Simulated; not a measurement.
# MoS2: results and run times by method

MoS2 has 3 atoms, and is taken here with a charge of −1 and with spin multiplicity 2. A run at the PBE0-D4/def2-TZVPD level (132 basis functions) needed 4.6 s, on 4 threads of an AMD EPYC 9B14, building on an earlier run. Every run below took under ten seconds.

Neighbour distances: Mo–S 2.08 Å, S–S 1.99 Å. Single points, run with an electronic-structure code. Settings: def2-TZVPD (132 functions); unrestricted; no search from other starts; core potential; started from an earlier run. Each one ran with 4 threads of an AMD EPYC 9B14.

| Method | Energy (hartree) | Wall time | Notes |
| --- | --- | --- | --- |
| LDA | −861.74200 | 0.80 s |  |
| PBE-D4 | −864.29299 | 1.6 s | also forces |
| r²SCAN-D4 | −864.57201 | 6.5 s |  |
| CAM-B3LYP-D4 | −864.54869 | 4.9 s |  |
| PBE0-D4 | −864.29937 | 4.6 s |  |

No ratio to PBE-D4 is drawn for r²SCAN-D4, CAM-B3LYP-D4 or PBE0-D4, since the runs differ in settings. The highest filled level lies above zero in at least one run, where the extra charge is then held only by the finite basis. ⟨S²⟩ of the unrestricted determinant reaches 2.10, against 0.75 for a pure spin state.

The PBE0-D4 run was launched with `dft run in.yaml --threads 4 --pin off --events-out ev --progress --plain --max-ram 3916MiB`.

Each time is the wall time of a single run on a shared host, where other jobs can slow it. The times of the program are those of a development build of December 2026. The results hold for the settings shown, and need not be converged.
